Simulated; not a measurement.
# Ti32AgO64: results and run times by method

The system is a supercell of composition Ti32AgO64 with a charge of +1 per cell. A run at the HSE06 level (97 atoms, 1×1×1 k mesh) finished in 4.5 min, on 8 threads of an Arm Neoverse V1. Every run below took under five minutes.

Cell: 97 atoms, edges of 11.017, 11.017 and 13.134 Å, angles of 53.4°, 53.4° and 73.2°, 10.54 Å³ per atom. Single points with forces, run with an electronic-structure code. Settings: no spin polarisation. Each run used 8 threads of an Arm Neoverse V1.
- PBE (plane waves to 420 eV with PAW (an earlier set); 1×1×1 shifted mesh): 26 s; gap 1.57 eV, largest force 0.125 eV/Å
- r²SCAN (plane waves to 500 eV with PAW (an earlier set); 1×1×1 mesh): 22 s; gap 1.68 eV, largest force 0.180 eV/Å
- HSE06 (plane waves to 420 eV with PAW (an earlier set); 1×1×1 mesh): 4.5 min; gap 2.80 eV, largest force 0.473 eV/Å

No ratio to PBE is drawn for r²SCAN or HSE06, since the runs differ in settings.

The HSE06 run was launched with `dft run input.yaml --threads 8 --pin off --max-ram 19783MiB --backend cpu --events-out ev --progress --plain --runs-dir out`.

Each time is the wall time of a single run on a shared host, where other jobs can slow it. The program was a development build of December 2026, and later builds may differ in speed. Gaps lie between the cell's highest filled and lowest empty level on the k mesh. The 1×1×1 mesh is coarse, and a denser one would cost more. Results belong to these settings; their convergence is not shown here.
